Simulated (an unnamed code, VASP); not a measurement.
# What PBE and r²SCAN cost for NiCu2Zn

The system is a crystal of composition NiCu2Zn. A run at the r²SCAN level (4 atoms, 12×12×11 k mesh) took 14 min in VASP, with 1 MPI rank on an AMD EPYC 7R13 (Zen 3).

Starting cell: 4 atoms, space group P4/mmm, edges of 3.635 Å, angles of 90°, 12.01 Å³ per atom. Relaxation of cell and atoms, run with the unnamed code. Further output: fields on a grid. Settings: plane waves to 520 eV with PAW; a 12×12×12 k mesh; no spin polarisation; PBE. Result: relaxed volume 12.01 Å³/atom, no gap.

Another cell: 4 atoms, space group P4/mmm, edges of 3.546, 3.546 and 3.662 Å, angles of 90°, 11.51 Å³ per atom. Single point with forces, stress and field gradients, run with VASP 6.6.1. Settings: plane waves to 580 eV with PAW (Cu, Ni, Zn); a 12×12×11 k mesh; no spin polarisation. r²SCAN took 14 min with 1 MPI rank on an AMD EPYC 7R13 (Zen 3). Result: no gap, pressure 0.7 GPa.

The time of r²SCAN includes a first step with PBE, which took 2.3 min.

Each step of the r²SCAN run was launched with `mpirun -np 1 vasp_std > vasp.out`.

Times are wall-clock times, each measured once on a host shared with other jobs, which makes it rough. The unnamed code was a development build of December 2026. The results hold for the settings shown, and need not be converged.
